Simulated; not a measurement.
# Timings for C6H3F2N: HF and r²SCAN

C6H3F2N (SMILES C=CC(F)(F)C#CC#N) has 12 atoms, and is taken here as neutral and with spin multiplicity 1. A run at the r²SCAN-D4/def2-SVP level (141 basis functions) took 1.7 s, on 4 threads of an Arm Neoverse V2. Every run below took under ten seconds.

Neighbour distances: C–F 1.36 to 1.37 Å, C–N 1.15 Å, C–C 1.21 to 1.51 Å, C–H 1.08 Å. Single points, computed with an electronic-structure code. Each one ran with 4 threads of an Arm Neoverse V2.

| Method | Basis | Energy (hartree) | Wall time | Notes |
| --- | --- | --- | --- | --- |
| r²SCAN-D4 | def2-SVP (141 functions) | −484.14033 | 1.7 s | no search from other starts |
| HF | STO-3G (48 functions) | −475.83421 | 0.18 s |  |

No ratio is drawn from the two times, since the runs differ in settings.

The r²SCAN-D4/def2-SVP run was launched with `dft run input.yaml --threads 4 --pin off --max-ram 7830MiB --events-out events.jsonl --progress --plain --runs-dir runs`.

Times are wall-clock times, each measured once on a shared host, where other jobs can slow it. The times of the program are those of a development build of December 2026. Unless noted, its times include a search for a lower state from other starts. Results belong to these settings; their convergence is not shown here.
